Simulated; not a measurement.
# Si3HCl at 2 levels of theory: results, times and hardware

Si3HCl (SMILES Cl[Si]1=[Si]=[SiH]1) has 5 atoms, and is taken here as neutral and with spin multiplicity 1. A run at the CCSD(T)/def2-TZVP level (154 basis functions) needed 66 s, on 1 thread of an AMD EPYC (Zen 3).

Neighbour distances: Si–Cl 2.06 Å, Si–Si 2.12 to 2.33 Å, Si–H 1.50 Å. Single points, computed with an electronic-structure code. Hardware for each run: 1 thread of an AMD EPYC (Zen 3).
- PBE0 (def2-TZVPD, 184 functions; also forces): 26 s; energy −1328.77125 hartree, HOMO–LUMO gap 3.95 eV, dipole 1.34 D
- CCSD(T) (def2-TZVP, 154 functions; 20 frozen orbitals): 66 s; energy −1327.43798 hartree, correlation energy −0.57637 hartree

No ratio is drawn from the two times, since the runs differ in settings.

The CCSD(T)/def2-TZVP run was launched with `dft run input.yaml --threads 1 --pin off --max-ram 2610MiB --events-out events.jsonl --progress --plain --runs-dir runs`.

Each time is the wall time of a single run on a host shared with other jobs, which makes it rough. The program was a development build of December 2026, and later builds may differ in speed. Unless noted, its times include a search for a lower state from other starts. The results hold for the settings shown, and need not be converged.
